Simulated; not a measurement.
# Si4H12OClF at 12 levels of theory: results, times and hardware

Si4H12OClF has 19 atoms, and is taken here as neutral and with spin multiplicity 1. A run at the CCSD(T)/def2-TZVPP level (440 basis functions) took 43 s, on one NVIDIA H100 GPU and 4 threads of an AMD EPYC 7R13 (Zen 3).

Neighbour distances include: Si–Cl 2.60 Å, Si–Si 2.34 to 2.51 Å, Si–F 1.65 Å, Si–H 1.48 to 1.49 Å. No bond of normal length joins Si4H9ClF, H2O and H, which come within 1.32 Å. The geometry comes from a search for a transition state. Single points, computed with an electronic-structure code.

| Method | Basis | Energy (hartree) | Correlation energy (hartree) | HOMO–LUMO gap (eV) | Wall time | Hardware | Notes |
| --- | --- | --- | --- | --- | --- | --- | --- |
| LDA | def2-TZVPP (440 functions) | −1793.21705 | – | – | 5.5 s | 1 × NVIDIA H100 + 4 threads, AMD EPYC 7R13 (Zen 3) |  |
| PBE-D4 | def2-TZVPP (440 functions) | −1799.63931 | – | – | 6.5 s | 1 × NVIDIA H100 + 4 threads, AMD EPYC 7R13 (Zen 3) |  |
| B97M-V | def2-TZVPP (440 functions) | −1800.12007 | – | – | 9.5 s | 1 × NVIDIA H100 + 4 threads, AMD EPYC 7R13 (Zen 3) |  |
| r²SCAN-D4 | def2-TZVPP (440 functions) | −1800.38646 | – | – | 5.5 s | 1 × NVIDIA H100 + 4 threads, AMD EPYC 7R13 (Zen 3) |  |
| HF | STO-3G (67 functions) | −1775.72538 | – | – | 0.45 s | 4 threads, AMD EPYC 7R13 (Zen 3) |  |
| B3LYP-D4 | def2-TZVPP (440 functions) | −1800.73251 | – | – | 9.5 s | 1 × NVIDIA H100 + 4 threads, AMD EPYC 7R13 (Zen 3) |  |
| PBE0-D4 | def2-TZVPP (440 functions) | −1799.78890 | – | 6.14 | 11 s | 1 × NVIDIA H100 + 4 threads, AMD EPYC 7R13 (Zen 3) |  |
| ωB97M-V | def2-TZVPP (440 functions) | −1800.39901 | – | – | 8.5 s | 1 × NVIDIA H100 + 4 threads, AMD EPYC 7R13 (Zen 3) |  |
| B2PLYP | def2-TZVPP (440 functions) | −1799.85493 | – | – | 9.5 s | 1 × NVIDIA H100 + 4 threads, AMD EPYC 7R13 (Zen 3) | 27 frozen orbitals |
| MP2 | def2-QZVPP (824 functions) | −1798.04623 | −1.37834 | – | 11 s | 1 × NVIDIA H100 + 4 threads, AMD EPYC 7R13 (Zen 3) | 27 frozen orbitals |
| RPA@PBE | def2-TZVPP (440 functions) | −1798.68532 | −2.19453 | – | 9.0 s | 1 × NVIDIA H100 + 4 threads, AMD EPYC 7R13 (Zen 3) | 27 frozen orbitals |
| CCSD(T) | def2-TZVPP (440 functions) | −1798.02705 | −1.41598 | – | 43 s | 1 × NVIDIA H100 + 4 threads, AMD EPYC 7R13 (Zen 3) | 27 frozen orbitals |

No ratio to PBE-D4/def2-TZVPP is drawn for the higher levels, because of different settings or a GPU on a shared host.

The CCSD(T)/def2-TZVPP run was launched with `dft run in.yaml --threads 4 --pin off --events-out ev --progress --plain --max-ram 66560MiB --backend cuda --devices 0, --max-vram 37GiB`.

Times are wall-clock times, each measured once on a shared host, where other jobs can slow it. Other jobs may have used the GPU too. The program was a development build of December 2026, and later builds may differ in speed. Unless noted, its times include a search for a lower state from other starts. The results hold for the settings shown, and need not be converged.
